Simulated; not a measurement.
The cost of calculations on ZrTi3C4

The system is a crystal of composition ZrTi3C4. A run at the r²SCAN level (8 atoms, 8×8×12 k mesh) took 4.5 min, on 1 thread of an Arm Neoverse V1.

Cell: 8 atoms, space group Cmmm, edges of 5.431, 5.431 and 3.143 Å, angles of 90°, 90° and 109.4°, 10.93 Å³ per atom. Single points with forces, stress, bands on a path, DOS, Bader charges, populations and fields on a grid, computed with an electronic-structure code. Settings: an 8×8×12 k mesh; no spin polarisation. Each one ran with 1 thread of an Arm Neoverse V1.

Method  Basis        Gap (eV)  Pressure (GPa)  Largest force (eV/Å)  Wall time
PBE     PAW, 420 eV  none      0.0             0.002                 2.8 min
PBEsol  PAW, 420 eV  none      −6.6            0.005                 2.8 min
r²SCAN  PAW, 500 eV  none      −0.6            0.019                 4.5 min

No ratio to PBE is drawn for r²SCAN, since the runs differ in settings.

The r²SCAN run was launched with:
    dft run input.yaml --threads 1 --pin off --max-ram 2560MiB --backend cpu --events-out ev --progress --plain --runs-dir out

Each time is the wall time of a single run on a shared host, where other jobs can slow it. The times of the program are those of a development build of December 2026. The results hold for the settings shown, and need not be converged.
